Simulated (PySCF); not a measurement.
# Ta2O5: results and run times by method

Ta2O5 has 7 atoms, and is taken here as neutral and with spin multiplicity 1. A run at the ωB97X level (134 basis functions) needed 7.3 s in PySCF, on 4 threads of an Arm Neoverse V2, building on an earlier run. Every run below took under ten seconds.

Neighbour distances: Ta–Ta 2.55 Å, Ta–O 1.76 to 1.99 Å. Single points with forces, run with PySCF 2.14.0. Settings: Ta def2-SVP with ECP60, O def2-SVP (134 functions); density fitting; started from an earlier run. Hardware for each run: 4 threads of an Arm Neoverse V2.

| Method | Energy (hartree) | HOMO–LUMO gap (eV) | Wall time |
| --- | --- | --- | --- |
| BLYP | −490.11581 | 3.35 | 5.5 s |
| PBE | −489.86899 | 3.41 | 5.5 s |
| ωB97X | −490.04083 | 9.88 | 7.3 s |

No ratio to PBE is drawn for ωB97X, because of a start from an earlier run.

The ωB97X run was launched with `OMP_NUM_THREADS=4 python run.py`.

Each time is the wall time of a single run on a shared host, where other jobs can slow it. Results belong to these settings; their convergence is not shown here.
